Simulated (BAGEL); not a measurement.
# What HF and B3LYP cost for C4H4N

C4H4N (SMILES C=Cc1[cH+]n1) has 9 atoms, and is taken here with a charge of +1 and with spin multiplicity 1. A run at the B3LYP/cc-pVDZ level (90 basis functions) needed 23 s in BAGEL, on 1 thread of an Intel Xeon at 2.5 GHz (Skylake/Cascade Lake). Every run below took under a minute.

Neighbour distances: C–N 1.31 to 1.37 Å, C–C 1.35 to 1.39 Å, C–H 1.07 to 1.08 Å. Single points, run with BAGEL 1.2.2. Settings: cc-pVDZ (90 functions); density fitting with qzvpp-jkfit. Each one ran with 1 thread of an Intel Xeon at 2.5 GHz (Skylake/Cascade Lake).

| Method | Energy (hartree) | HOMO–LUMO gap (eV) | Wall time |
| --- | --- | --- | --- |
| HF | −207.90690 | 12.32 | 2.8 s |
| B3LYP | −209.19192 | 5.59 | 23 s |
| PBE0 | −208.94417 | 6.03 | 22 s |

No ratio to HF is drawn for B3LYP or PBE0, because of a very short run.

The B3LYP run was launched with `BAGEL_NUM_THREADS=1 BAGEL input.json > input.out`.

Times are wall-clock times, each measured once on a host shared with other jobs, which makes it rough. Results belong to these settings; their convergence is not shown here.
